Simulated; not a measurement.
# What HF and r²SCAN cost for CH5NaSi

CH5NaSi has 8 atoms, and is taken here as neutral and with spin multiplicity 1. A run at the r²SCAN-D4/def2-SVP level (72 basis functions) took 2.0 s, on 1 thread of an Arm Neoverse V2.

Neighbour distances include: Na–Si 2.81 Å, Si–C 1.75 Å, Na–C 2.65 Å, Na–H 1.60 Å. No bond of normal length joins CH3NaSi, H and H, which come within 0.80 Å. Single points, computed with an electronic-structure code. Each run used 1 thread of an Arm Neoverse V2.

| Method | Basis | Energy (hartree) | Wall time | Notes |
| --- | --- | --- | --- | --- |
| r²SCAN-D4 | def2-SVP (72 functions) | −492.44498 | 2.0 s | no search from other starts |
| HF | STO-3G (28 functions) | −485.47850 | 0.12 s |  |

No cost ratio is given, since the runs differ in settings.

The r²SCAN-D4/def2-SVP run was launched with `dft run input.yaml --threads 1 --pin off --max-ram 2610MiB --events-out events.jsonl --progress --plain --runs-dir runs`.

Times are wall-clock times, each measured once on a shared host, where other jobs can slow it. The times of the program are those of a development build of December 2026. Unless noted, its times include a search for a lower state from other starts. Results belong to these settings; their convergence is not shown here.
